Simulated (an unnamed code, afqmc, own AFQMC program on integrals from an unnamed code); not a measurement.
# The cost of calculations on C2H6FHfOSe

C2H6FHfOSe has 12 atoms, and is taken here as neutral and with spin multiplicity 4, which need not be its ground state. A run at the CCSD(T)/def2-TZVPP level (312 basis functions) took 26 s in the unnamed code, on one NVIDIA H100 GPU and 2 threads of an AMD EPYC 7R13 (Zen 3).

Neighbour distances include: Hf–Se 2.73 Å, Hf–F 1.93 Å, Hf–O 1.93 Å, C–Se 1.99 Å. Single points, computed with the unnamed code. Settings: unrestricted; core potential. Hardware for each run: one NVIDIA H100 GPU and 2 threads of an AMD EPYC 7R13 (Zen 3).

| Method | Basis | Energy (hartree) | Correlation energy (hartree) | Wall time | Notes |
| --- | --- | --- | --- | --- | --- |
| PBE | def2-TZVP (248 functions) | −2703.99257 | – | 4.2 s |  |
| r²SCAN | def2-TZVP (248 functions) | −2704.50316 | – | 5.5 s |  |
| B3LYP | def2-TZVP (248 functions) | −2704.67273 | – | 4.0 s |  |
| PBE0 | def2-TZVP (248 functions) | −2704.04123 | – | 4.0 s |  |
| ωB97M-V | def2-TZVP (248 functions) | −2704.29362 | – | 10 s |  |
| B2PLYP | def2-TZVP (248 functions) | −2703.84183 | – | 5.5 s | 22 frozen orbitals |
| MP2 | def2-QZVPP (578 functions) | −2702.24674 | −1.14910 | 8.5 s | 22 frozen orbitals |
| CCSD(T) | def2-TZVPP (312 functions) | −2702.19187 | −1.15452 | 26 s | 22 frozen orbitals |

No ratio to PBE/def2-TZVP is drawn for the higher levels, because of different settings or searches for a lower state.

The geometry is the same as above. Single point, run with afqmc (an in-house AFQMC program). Settings: def2-SVP (150 functions); unrestricted; 37 correlated electrons; integrals made beforehand. AFQMC/CISD (phaseless, with the CISD trial state; statistical error 0.85 millihartree) result: energy −2701.33022 hartree.

The CCSD(T)/def2-TZVPP run was launched with `dft run in.yaml --threads 2 --pin off --events-out ev --progress --plain --max-ram 34560MiB --backend cuda --devices 0, --max-vram 37GiB`.

Each time is the wall time of a single run on a host shared with other jobs, which makes it rough. Other jobs may have used the GPU too. The times of the unnamed code are those of a development build of December 2026. Unless noted, its times include a search for a lower state from other starts. The results hold for the settings shown, and need not be converged.
